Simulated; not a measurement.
# Nb2SiO2: results and run times by method

The system is a crystal of composition Nb2SiO2. A run at the r²SCAN level (5 atoms, 12×12×12 k mesh) took 20 s, on 1 thread of an Intel Xeon Platinum 8488C (Sapphire Rapids).

Cell: 5 atoms, space group I4/mmm, edges of 5.900 Å, angles of 146°, 146° and 48.9°, 12.80 Å³ per atom. Single points with forces and stress, computed with an electronic-structure code. Settings: a 12×12×12 k mesh; no spin polarisation. Each one ran with 1 thread of an Intel Xeon Platinum 8488C (Sapphire Rapids).

| Method | Basis | Gap (eV) | Pressure (GPa) | Largest force (eV/Å) | Wall time | Notes |
| --- | --- | --- | --- | --- | --- | --- |
| PBE | PAW, 420 eV | none | 0.0 | 0.000 | 64 s | also bands on a path, DOS, Bader charges, populations and fields on a grid |
| r²SCAN | PAW, 500 eV | none | −2.6 | 0.104 | 20 s |  |

No ratio is drawn from the two times, since the runs differ in settings.

The r²SCAN run was launched with `dft run input.yaml --threads 1 --pin off --max-ram 2560MiB --backend cpu --events-out ev --progress --plain --runs-dir out`.

Each time is the wall time of a single run on a host shared with other jobs, which makes it rough. The program was a development build of December 2026, and later builds may differ in speed. Results belong to these settings; their convergence is not shown here.
